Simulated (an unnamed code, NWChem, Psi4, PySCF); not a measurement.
# How long does MP2 take for AlCl2?

AlCl2 (SMILES [Cl][Al][Cl]) has 3 atoms, and is taken here as neutral and with spin multiplicity 2. A run at the MP2/aug-pcseg-2 level (177 basis functions) finished in Psi4, on 1 thread of an Intel Xeon 6975P-C (Granite Rapids).

Neighbour distances: Al–Cl 2.10 Å. Single points, run with the unnamed code. Settings: STO-3G (27 functions); unrestricted. Each run used 1 thread of an Arm Neoverse V2.

| Method | Energy (hartree) | Correlation energy (hartree) | Wall time | Notes |
| --- | --- | --- | --- | --- |
| SVWN5 | −1145.85985 | – | 1.3 s |  |
| revPBE | −1149.75868 | – | 1.8 s |  |
| r²SCAN | −1149.95228 | – | 5.1 s |  |
| HF | −1148.31165 | – | 0.45 s |  |
| B3LYP | −1149.98064 | – | 1.9 s |  |
| HSE06 | −1149.59443 | – | 2.4 s |  |
| ωB97M-V | −1150.11316 | – | 24 s |  |
| B2PLYP | −1149.53910 | – | 2.2 s | 15 frozen orbitals |
| MP2 | −1148.33200 | −0.02035 | 0.51 s | 15 frozen orbitals |
| RPA@PBE | −1148.36034 | −0.06955 | 2.2 s | 15 frozen orbitals |
| CCSD(T) | −1148.33966 | −0.02800 | 0.67 s | 15 frozen orbitals |
| CCSDT | −1148.33991 | −0.02825 | 0.95 s | 15 frozen orbitals |
| CCSDT(Q) | −1148.33991 | −0.02826 | 2.6 s | 15 frozen orbitals |
| CCSDTQ | −1148.33989 | −0.02824 | 50 s | 15 frozen orbitals |
| full CI | −1148.33987 | – | 0.59 s | 15 frozen orbitals |

No ratio to SVWN5 is drawn for the higher levels, because of different settings or searches for a lower state. CCSDTQ lies 0.23 millihartree below CCSD(T).

The geometry is the same as above. Single points, computed with PySCF 2.14.0. Settings: STO-3G (27 functions); unrestricted. Hardware for each run: 1 thread of an Arm Neoverse V2.

| Method | Energy (hartree) | Correlation energy (hartree) | Dipole (D) | Notes |
| --- | --- | --- | --- | --- |
| PBE | −1149.43071 | – | 3.32 |  |
| r²SCAN | −1149.95223 | – | 3.54 |  |
| PBE0 | −1149.61472 | – | 3.58 |  |
| B2PLYP | −1149.53910 | – | – | 15 frozen orbitals |
| MP2 | −1148.33200 | −0.02035 | – | 15 frozen orbitals |
| CISD | −1148.33840 | −0.02675 | – | 15 frozen orbitals |
| CCSD(T) | −1148.33966 | −0.02800 | – | 15 frozen orbitals |
| CCSDT | −1148.33991 | −0.02825 | – | 15 frozen orbitals |

CCSDT lies 0.25 millihartree below CCSD(T).

The geometry is the same as above. Single points, computed with Psi4 1.11. Settings: unrestricted. Each run used 1 thread of an Intel Xeon 6975P-C (Granite Rapids).

| Method | Basis | Energy (hartree) | Correlation energy (hartree) | Dipole (D) | Notes |
| --- | --- | --- | --- | --- | --- |
| PBE | STO-3G (27 functions) | −1149.43071 | – | 3.32 |  |
| M11-L | cc-pCVDZ (81 functions) | −1165.75260 | – | 1.44 | DKH3; density fitting |
| ωB97M-V | cc-pVTZ (102 functions) | −1162.92274 | – | 1.64 |  |
| B2GP-PLYP | 6-31G* (57 functions) | −1165.14137 | – | – | 15 frozen orbitals; DKH3; density fitting; density fitting for correlation; Cartesian functions |
| MP2 | aug-pcseg-2 (177 functions) | −1161.50019 | −0.42190 | – | 15 frozen orbitals; density fitting; density fitting for correlation; Cartesian functions |

No ratio to PBE/STO-3G is drawn for the higher levels, since the runs differ in settings.

The geometry is the same as above. Single points, run with NWChem 7.3.0. Settings: unrestricted.

| Method | Basis | Energy (hartree) | Dipole (D) | Hardware | Notes |
| --- | --- | --- | --- | --- | --- |
| PBE | 6-31G* (54 functions) | −1162.35535 | 1.50 | 1 thread, AMD EPYC 9R14 (Zen 4) | also forces |
| r²SCAN | pcseg-0 (39 functions) | −1161.45540 | 2.28 | 1 thread, Intel Xeon Platinum 8559C (Emerald Rapids) |  |
| B3LYP | 6-31G* (54 functions) | −1162.91810 | 1.70 | 1 thread, AMD EPYC 9R14 (Zen 4) | also forces |

The MP2/aug-pcseg-2 run was launched with `psi4 calc.in calc.out -n 1`.

Times are wall-clock times, each measured once on a shared host, where other jobs can slow it. The unnamed code was a development build of December 2026, and later builds may differ in speed. Unless noted, its times include a search for a lower state from other starts. The results hold for the settings shown, and need not be converged.
